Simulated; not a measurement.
# The cost of calculations on Ga48SiO72

The system is a supercell of composition Ga48SiO72. A run at the HSE06 level (121 atoms, 1×1×1 shifted k mesh) took 2.2 min, on one NVIDIA H100 GPU and 4 threads of an AMD EPYC 7R13 (Zen 3).

Cell: 121 atoms, edges of 12.277, 9.142 and 11.621 Å, angles of 90°, 103.7° and 90°, 10.47 Å³ per atom. Single points with forces, populations and analysis of states, run with an electronic-structure code. Settings: a 1×1×1 shifted k mesh; no spin polarisation; symmetry off. Hardware for each run: one NVIDIA H100 GPU and 4 threads of an AMD EPYC 7R13 (Zen 3).

| Method | Basis | Gap (eV) | Largest force (eV/Å) | Wall time | Notes |
| --- | --- | --- | --- | --- | --- |
| r²SCAN | PAW, 500 eV | 0.73 | 0.249 | 11 s | also fields on a grid |
| HSE06 | PAW, 420 eV | 0.90 | 0.368 | 2.2 min |  |

No cost ratio is given, since the runs differ in settings. At one k point in this cell, the results of HSE06 may be off.

The HSE06 run was launched with `dft run in.yaml --threads 4 --pin off --max-ram 58900MiB --runs-dir r --events-out ev --progress --plain --backend cuda --devices 0, --max-vram 37GiB`.

Each time is the wall time of a single run on a shared host, where other jobs can slow it. Other jobs may have used the GPU too. The program was a development build of December 2026, and later builds may differ in speed. Gaps lie between the cell's highest filled and lowest empty level on the k mesh. Results belong to these settings; their convergence is not shown here.
